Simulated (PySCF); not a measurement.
What HF and M06-2X cost for C4H10N2

C4H10N2 (SMILES C=C(N)CCN) has 16 atoms, and is taken here as neutral and with spin multiplicity 1. A run at the M06-2X/ma-def2-SVP level (158 basis functions) finished in 14 s in PySCF, on 1 thread of an Intel Xeon 6975P-C (Granite Rapids).

Neighbour distances: C–N 1.39 to 1.44 Å, C–C 1.34 to 1.54 Å, N–H 1.01 to 1.02 Å, C–H 1.09 to 1.11 Å. Single points, computed with PySCF 2.14.0 (with in-house routines). Settings: density fitting. Hardware for each run: 1 thread of an Intel Xeon 6975P-C (Granite Rapids).

Method  Basis                        Energy (hartree)  HOMO–LUMO gap (eV)  Dipole (D)  Wall time  Notes
HF      6-31G (74 functions)         −266.04439        13.32               3.13        0.48 s
M06-2X  ma-def2-SVP (158 functions)  −267.61858        7.68                3.38        14 s       continuum solvent, dimethylsulfoxide

No cost ratio is given, since the runs differ in settings.

Times are wall-clock times, each measured once on a shared host, where other jobs can slow it. Results belong to these settings; their convergence is not shown here.
